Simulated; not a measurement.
# AlBH2F at 6 levels of theory: results, times and hardware

AlBH2F (SMILES F[B][AlH2]) has 5 atoms, and is taken here as neutral and with spin multiplicity 2. A run at the CCSD(T)/def2-TZVPP level (132 basis functions) finished in 27 s, on 2 threads of a virtual AMD Turin. Every run below took under a minute.

Neighbour distances: Al–B 2.03 Å, B–F 1.28 Å, Al–H 1.58 Å. Single points, computed with an electronic-structure code. Settings: def2-TZVPP (132 functions); unrestricted. Hardware for each run: 2 threads of a virtual AMD Turin.

| Method | Energy (hartree) | Correlation energy (hartree) | Wall time | Notes |
| --- | --- | --- | --- | --- |
| PBE-D4 | −368.06773 | – | 2.8 s |  |
| r²SCAN-D4 | −368.25723 | – | 4.8 s |  |
| B3LYP-D4 | −368.37788 | – | 2.7 s |  |
| PBE0-D4 | −368.09549 | – | 2.8 s |  |
| ωB97M-V | −368.28253 | – | 11 s |  |
| CCSD(T) | −367.68232 | −0.44102 | 27 s | 7 frozen orbitals |

No ratio to PBE-D4 is drawn for the higher levels, because of different settings or searches for a lower state.

The CCSD(T) run was launched with `dft run in.yaml --threads 2 --pin off --events-out ev --progress --plain --max-ram 4352MiB`.

Times are wall-clock times, each measured once on a shared host, where other jobs can slow it. The times of the program are those of a development build of December 2026. Unless noted, its times include a search for a lower state from other starts. The results hold for the settings shown, and need not be converged.
